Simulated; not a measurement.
# What PBE and CCSD(T) cost for CH3NSi

CH3NSi has 6 atoms, and is taken here as neutral and with spin multiplicity 1. A run at the CCSD(T)/def2-TZVPP level (146 basis functions) needed 9.5 s, on 2 threads of an Arm Neoverse V2.

Neighbour distances: Si–N 1.67 Å, C–N 1.25 Å, Si–H 1.53 Å, C–H 1.09 Å. Single points, computed with an electronic-structure code. Settings: def2-TZVPP (146 functions). Hardware for each run: 2 threads of an Arm Neoverse V2.

| Method | Energy (hartree) | Correlation energy (hartree) | HOMO–LUMO gap (eV) | Wall time | Notes |
| --- | --- | --- | --- | --- | --- |
| PBE-D4 | −383.88767 | – | – | 1.1 s |  |
| r²SCAN-D4 | −384.06303 | – | – | 2.1 s |  |
| B3LYP-D4 | −384.18006 | – | – | 1.3 s |  |
| PBE0-D4 | −383.91149 | – | 4.96 | 1.2 s |  |
| ωB97M-V | −384.08802 | – | – | 4.3 s |  |
| CCSD(T) | −383.50396 | −0.51680 | – | 9.5 s | 7 frozen orbitals |

At the same numerical settings on the same kind of machine, r²SCAN-D4 took about 2.0 times as long as PBE-D4, ωB97M-V about 4.1 times and CCSD(T) about 9.1 times.

The CCSD(T) run was launched with `dft run in.yaml --threads 2 --pin off --events-out ev --progress --plain --max-ram 4352MiB`.

Each time is the wall time of a single run on a host shared with other jobs, which makes it rough. The times of the program are those of a development build of December 2026. Unless noted, its times include a search for a lower state from other starts. The results hold for the settings shown, and need not be converged.
